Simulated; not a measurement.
What PBE and CCSD(T) cost for CH8AlFSi2

CH8AlFSi2 (SMILES F[SiH]([SiH3])[CH2][AlH2]) has 13 atoms, and is taken here as neutral and with spin multiplicity 1. A run at the CCSD(T)/def2-TZVPP level (300 basis functions) finished in 5.5 min, on 4 threads of an Arm Neoverse V1. Every run below took under ten minutes.

Neighbour distances include: Si–Si 2.35 Å, Si–F 1.61 Å, Si–C 1.83 Å, Al–C 1.99 Å. Single points, computed with an electronic-structure code. Hardware for each run: 4 threads of an Arm Neoverse V1.

Method     Basis                       Energy (hartree)  Correlation energy (hartree)  HOMO–LUMO gap (eV)  Dipole (D)  Wall time  Notes
PBE-D4     def2-TZVPP (300 functions)  −963.72555        –                             5.11                0.32        4.2 s      also forces
r²SCAN-D4  def2-TZVPP (300 functions)  −964.17316        –                             5.68                0.37        8.5 s      also forces
PBE0-D4    def2-TZVPP (300 functions)  −963.81865        –                             7.13                –           6.0 s
ωB97M-V    def2-TZVPP (300 functions)  −964.19595        –                             10.94               0.37        21 s       also forces
ωB97X-V    def2-TZVPP (300 functions)  −964.14423        –                             11.42               –           14 s
B2PLYP     def2-TZVPP (300 functions)  −963.86068        –                             –                   –           10 s       17 frozen orbitals
MP2        def2-QZVPP (564 functions)  −962.74754        −0.82275                      –                   –           40 s       17 frozen orbitals
CCSD(T)    def2-TZVPP (300 functions)  −962.74580        −0.85305                      –                   –           5.5 min    17 frozen orbitals

At the same numerical settings on the same kind of machine, r²SCAN-D4/def2-TZVPP took about 2.0 times as long as PBE-D4/def2-TZVPP, and ωB97M-V/def2-TZVPP about 4.9 times. No ratio to PBE-D4/def2-TZVPP is drawn for the other higher levels, since the runs differ in settings.

The CCSD(T)/def2-TZVPP run was launched with:
    dft run in.yaml --threads 4 --pin off --events-out ev --progress --plain --max-ram 10444MiB

Each time is the wall time of a single run on a host shared with other jobs, which makes it rough. The times of the program are those of a development build of December 2026. Unless noted, its times include a search for a lower state from other starts. The results hold for the settings shown, and need not be converged.
